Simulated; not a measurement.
# Timings for In9: PBE and PBE0

In9 has 9 atoms, and is taken here as neutral and with spin multiplicity 2. A run at the PBE0-D4/def2-SVP level (234 basis functions) needed 68 s, on 4 threads of an Arm Neoverse V1. Every run below took under five minutes.

Neighbour distances: In–In 2.93 to 3.49 Å. Single points, computed with an electronic-structure code. Settings: def2-SVP (234 functions); unrestricted; no search from other starts; core potential. Each run used 4 threads of an Arm Neoverse V1.
- PBE-D4 (started from an earlier run): 23 s; energy −1711.58792 hartree
- PBE0-D4: 68 s; energy −1711.53578 hartree

No ratio is drawn from the two times, since the runs differ in settings.

The PBE0-D4 run was launched with `dft run in.yaml --threads 4 --pin off --events-out ev --progress --plain --max-ram 6963MiB`.

Each time is the wall time of a single run on a host shared with other jobs, which makes it rough. The program was a development build of December 2026, and later builds may differ in speed. Results belong to these settings; their convergence is not shown here.
